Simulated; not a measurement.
# Hf31O64: results and run times by method

The system is a supercell of composition Hf31O64. A run at the HSE06 level (95 atoms, 1×1×1 shifted k mesh) took 1.8 min, on one NVIDIA GB200 GPU and 8 threads of an Arm Neoverse V2.

Cell: 95 atoms, edges of 10.589, 11.438 and 10.203 Å, angles of 90°, 90° and 62.4°, 11.53 Å³ per atom. Single points with forces, run with an electronic-structure code. Settings: no spin polarisation. Each one ran with one NVIDIA H100 GPU and 4 threads of an AMD EPYC 7R13 (Zen 3).
- PBE (plane waves to 420 eV with PAW (an earlier set); 2×2×2 shifted mesh; started from an earlier run; also populations and analysis of states): 23 s; no gap, largest force 0.275 eV/Å
- r²SCAN (plane waves to 500 eV with PAW (an earlier set); 1×1×1 mesh): 5.8 s; gap 0.04 eV, largest force 0.210 eV/Å

No ratio is drawn from the two times, since the runs differ in settings.

Another structure of this composition: 95 atoms, edges of 10.192, 10.353 and 10.541 Å, angles of 90°, 99.6° and 90°, 11.54 Å³ per atom. Single point with forces, populations and analysis of states, computed with an electronic-structure code. Settings: plane waves to 420 eV with PAW; a 1×1×1 shifted k mesh; spin-polarised; symmetry off. HSE06 took 1.8 min on one NVIDIA GB200 GPU and 8 threads of an Arm Neoverse V2. Result: gap 0.42 eV, largest force 1.356 eV/Å, net moment 4.00 μB.

At one k point in this cell, the results of HSE06 may be off. The forces show that the atoms are well away from equilibrium.

The HSE06 run was launched with `dft run in.yaml --threads 8 --pin off --max-ram 118750MiB --runs-dir r --events-out ev --progress --plain --backend cuda --devices 0, --max-vram 170GiB`.

Each time is the wall time of a single run on a host shared with other jobs, which makes it rough. Other jobs may have used the GPU too. The times of the program are those of a development build of December 2026. With spin, its times can include a search for a lower state. Gaps lie between the cell's highest filled and lowest empty level on the k mesh. Results belong to these settings; their convergence is not shown here.
